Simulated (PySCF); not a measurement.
# CH11GeNSi2: results and run times by method

CH11GeNSi2 (SMILES CN[SiH]([SiH3])[GeH3]) has 16 atoms, and is taken here as neutral and with spin multiplicity 1. An NMR calculation at the PBE0/pcSseg-1 level (178 basis functions) took 44 s in PySCF, on 1 thread of an Arm Neoverse N1. Every run below took under a minute.

Neighbour distances include: Ge–Si 2.34 Å, Si–Si 2.33 Å, Si–N 1.73 Å, C–N 1.44 Å. NMR calculations, computed with PySCF 2.14.0 (with in-house routines). Settings: density fitting.
- OPBE (6-31G*, 118 functions): 21 s on 1 thread of an Arm Neoverse V1; mean C shielding 160.9 ppm, mean H shielding 29.29 ppm, HOMO–LUMO gap 4.27 eV
- PBE0 (pcSseg-1, 178 functions; also field gradients): 44 s on 1 thread of an Arm Neoverse N1; mean C shielding 151.5 ppm, mean H shielding 28.75 ppm, HOMO–LUMO gap 6.19 eV

No ratio is drawn from the two times, since the runs differ in hardware and settings.

Times are wall-clock times, each measured once on a shared host, where other jobs can slow it. Results belong to these settings; their convergence is not shown here.
